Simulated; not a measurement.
# CH5AlSSi: results and run times by method

CH5AlSSi has 9 atoms, and is taken here as neutral and with spin multiplicity 3, which need not be its ground state. A run at the B3LYP-D3(BJ)-ATM/6-31++G** level (114 basis functions) took 13 s, on 2 threads of an Intel Xeon Platinum 8259CL (Cascade Lake). Every run below took under a minute.

Neighbour distances include: Si–S 2.21 Å, Al–S 2.47 Å, Al–Si 2.37 Å, C–S 1.85 Å. Single points, computed with an electronic-structure code. Settings: unrestricted. Each one ran with 2 threads of an Intel Xeon Platinum 8259CL (Cascade Lake).

| Method | Basis | Energy (hartree) | Dipole (D) | Wall time | Notes |
| --- | --- | --- | --- | --- | --- |
| PBEsol | def2-mTZVPP (120 functions) | −968.76711 | 2.50 | 11 s | also forces |
| B3LYP-D3(BJ)-ATM | 6-31++G** (114 functions) | −971.11543 | – | 13 s | density fitting |

No ratio is drawn from the two times, since the runs differ in settings.

The B3LYP-D3(BJ)-ATM/6-31++G** run was launched with `dft run in.yaml --threads 2 --pin off --events-out ev --progress --plain --max-ram 4352MiB`.

Times are wall-clock times, each measured once on a shared host, where other jobs can slow it. The times of the program are those of a development build of December 2026. Unless noted, its times include a search for a lower state from other starts. Results belong to these settings; their convergence is not shown here.
